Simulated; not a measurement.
# Timings for In7GaN8: PBEsol, HSE06 and more

The system is a crystal of composition In7GaN8. A run at the HSE06 level (16 atoms, 4×3×3 k mesh) finished in 2.9 min, on 4 threads of an Intel Xeon Platinum 8375C (Ice Lake). Every run below took under five minutes.

Cell: 16 atoms, space group P3m1, edges of 5.644, 6.986 and 6.986 Å, angles of 120°, 90° and 90°, 14.91 Å³ per atom. Single points with bands on a path, run with an electronic-structure code. Settings: no spin polarisation. Hardware for each run: 4 threads of an Intel Xeon Platinum 8375C (Ice Lake).
- PBEsol (plane waves to 420 eV with PAW; 4×3×3 mesh; also forces and stress): 9.3 s; no gap, pressure 0.1 GPa, largest force 0.008 eV/Å
- r²SCAN (plane waves to 500 eV with PAW; 6×6×6 mesh; also forces and stress): 42 s; gap 0.23 eV, pressure 1.0 GPa, largest force 0.057 eV/Å
- HSE06 (plane waves to 420 eV with PAW; 4×3×3 mesh): 2.9 min; gap 0.89 eV

No ratio to PBEsol is drawn for r²SCAN or HSE06, since the runs differ in settings. HSE06 gives a gap of 0.89 eV where PBEsol gives none.

The HSE06 run was launched with `dft run input.yaml --threads 4 --pin off --max-ram 10240MiB --backend cpu --events-out ev --progress --plain --runs-dir out`.

Times are wall-clock times, each measured once on a shared host, where other jobs can slow it. The program was a development build of December 2026, and later builds may differ in speed. Gaps are read on the k mesh, which can miss the band edges. Results belong to these settings; their convergence is not shown here.
